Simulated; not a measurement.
# What PBE and CCSD(T) cost for NH3Cl

NH3Cl (SMILES N.[Cl-]) has 5 atoms, and is taken here with a charge of −1 and with spin multiplicity 1. A run at the CCSD(T)/def2-TZVPPD level (139 basis functions) took 7.0 s, on 2 threads of an Arm Neoverse V2. Every run below took under ten seconds.

Neighbour distances: N–H 1.02 to 1.03 Å. No bond of normal length joins Cl and NH3, which come within 2.34 Å. Single points, run with an electronic-structure code. Hardware for each run: 2 threads of an Arm Neoverse V2.

| Method | Basis | Energy (hartree) | Correlation energy (hartree) | Wall time | Notes |
| --- | --- | --- | --- | --- | --- |
| BLYP-D4 | def2-TZVPPD (139 functions) | −516.86156 | – | 0.80 s |  |
| PBE-D4 | def2-TZVPPD (139 functions) | −516.62230 | – | 0.70 s |  |
| B97M-V | def2-TZVPPD (139 functions) | −516.74948 | – | 3.0 s |  |
| r²SCAN-D4 | def2-TZVPPD (139 functions) | −516.81497 | – | 1.6 s |  |
| HF | STO-3G (17 functions) | −509.95462 | – | 0.05 s |  |
| B3LYP-D4 | def2-TZVPPD (139 functions) | −516.90793 | – | 1.0 s |  |
| HSE06-D4 | def2-TZVPPD (139 functions) | −516.65040 | – | 1.1 s |  |
| ωB97M-V | def2-TZVPPD (139 functions) | −516.82649 | – | 3.1 s |  |
| B2PLYP | def2-TZVPPD (139 functions) | −516.70561 | – | 1.5 s | 6 frozen orbitals |
| MP2 | def2-QZVPPD (241 functions) | −516.29134 | −0.48159 | 3.4 s | 6 frozen orbitals |
| CCSD(T) | def2-TZVPPD (139 functions) | −516.28572 | −0.49049 | 7.0 s | 6 frozen orbitals |

At the same numerical settings on the same kind of machine, ωB97M-V/def2-TZVPPD took about as long as B97M-V/def2-TZVPPD, B2PLYP/def2-TZVPPD about 0.51 times as long and CCSD(T)/def2-TZVPPD about 2.4 times as long. A ratio under one can come from fewer iterations or a quieter host. No ratio to B97M-V/def2-TZVPPD is drawn for MP2/def2-QZVPPD, since the runs differ in settings.

The CCSD(T)/def2-TZVPPD run was launched with `dft run in.yaml --threads 2 --pin off --events-out ev --progress --plain --max-ram 5222MiB`.

Each time is the wall time of a single run on a host shared with other jobs, which makes it rough. The program was a development build of December 2026, and later builds may differ in speed. Unless noted, its times include a search for a lower state from other starts. The results hold for the settings shown, and need not be converged.
